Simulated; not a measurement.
# Timings for CH4O2S2W: LDA and PBE0

CH4O2S2W has 10 atoms, and is taken here with a charge of −1 and with spin multiplicity 2. A run at the PBE0/def2-SVPD level (187 basis functions) finished in 16 s, on 2 threads of an Arm Neoverse V1.

Neighbour distances include: W–S 2.13 to 2.14 Å, W–O 1.85 to 1.88 Å, C–O 1.40 Å, O–H 0.96 Å. Single point, run with an electronic-structure code. Settings: def2-SVPD (187 functions); unrestricted; no search from other starts; core potential. PBE0 took 16 s on 2 threads of an Arm Neoverse V1. Result: energy −1053.78082 hartree.

Another geometry was used too. Neighbour distances include: W–S 2.32 to 2.47 Å, W–O 1.51 to 1.74 Å, C–O 1.66 Å, W–H 2.28 Å. No bond of normal length joins CH3O2S2W and H, which come within 1.46 Å. The geometry need not be a minimum. Single point, run with an electronic-structure code. Settings: ANO-RCC-VTZP (318 functions); restricted open-shell. LDA took 2.1 min on 4 threads of an Arm Neoverse N1. Result: energy −17117.64621 hartree.

The PBE0/def2-SVPD run was launched with `dft run input.yaml --threads 2 --pin off --max-ram 6090MiB --events-out events.jsonl --progress --plain --runs-dir runs`.

Each time is the wall time of a single run on a shared host, where other jobs can slow it. The program was a development build of December 2026, and later builds may differ in speed. Unless noted, its times include a search for a lower state from other starts. The results hold for the settings shown, and need not be converged.
